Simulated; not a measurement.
# What HF and r²SCAN cost for B3NH7Cl

B3NH7Cl has 12 atoms, and is taken here as neutral and with spin multiplicity 1. A run at the r²SCAN-D4/def2-SVP level (109 basis functions) took 2.3 s, on 2 threads of an Arm Neoverse V1.

Neighbour distances: B–Cl 1.89 to 1.90 Å, B–N 1.44 to 1.61 Å, N–H 1.01 Å, B–H 1.17 to 1.18 Å. Single points, run with an electronic-structure code. Each run used 2 threads of an Arm Neoverse V1.

| Method | Basis | Energy (hartree) | Wall time | Notes |
| --- | --- | --- | --- | --- |
| r²SCAN-D4 | def2-SVP (109 functions) | −593.40374 | 2.3 s | no search from other starts |
| HF | STO-3G (36 functions) | −585.62615 | 0.18 s |  |

No cost ratio is given, since the runs differ in settings.

The r²SCAN-D4/def2-SVP run was launched with `dft run input.yaml --threads 2 --pin off --max-ram 4350MiB --events-out events.jsonl --progress --plain --runs-dir runs`.

Each time is the wall time of a single run on a host shared with other jobs, which makes it rough. The times of the program are those of a development build of December 2026. Unless noted, its times include a search for a lower state from other starts. Results belong to these settings; their convergence is not shown here.
